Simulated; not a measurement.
# How long does PBE0 take for Ti3O5?

Ti3O5 has 8 atoms, and is taken here as neutral and with spin multiplicity 1. A run at the PBE0-D4/def2-TZVP level (290 basis functions) finished in 19 s, on 4 threads of an Arm Neoverse V1, building on an earlier run.

Neighbour distances: Ti–Ti 2.45 to 2.86 Å, Ti–O 1.74 to 2.00 Å. Single points, run with an electronic-structure code. Settings: def2-TZVP (290 functions); no search from other starts; started from an earlier run. Hardware for each run: 4 threads of an Arm Neoverse V1.

| Method | Energy (hartree) | HOMO–LUMO gap (eV) | Dipole (D) | Wall time | Notes |
| --- | --- | --- | --- | --- | --- |
| PBE-D4 | −2924.12343 | 1.48 | 1.27 | 9.5 s | also forces |
| r²SCAN-D4 | −2924.86945 | 1.69 | – | 17 s |  |
| PBE0-D4 | −2924.07139 | 3.01 | – | 19 s |  |

No ratio to PBE-D4 is drawn for r²SCAN-D4 or PBE0-D4, since the runs differ in settings.

The PBE0-D4 run was launched with `dft run in.yaml --threads 4 --pin off --events-out ev --progress --plain --max-ram 6963MiB`.

Each time is the wall time of a single run on a shared host, where other jobs can slow it. The program was a development build of December 2026, and later builds may differ in speed. Results belong to these settings; their convergence is not shown here.
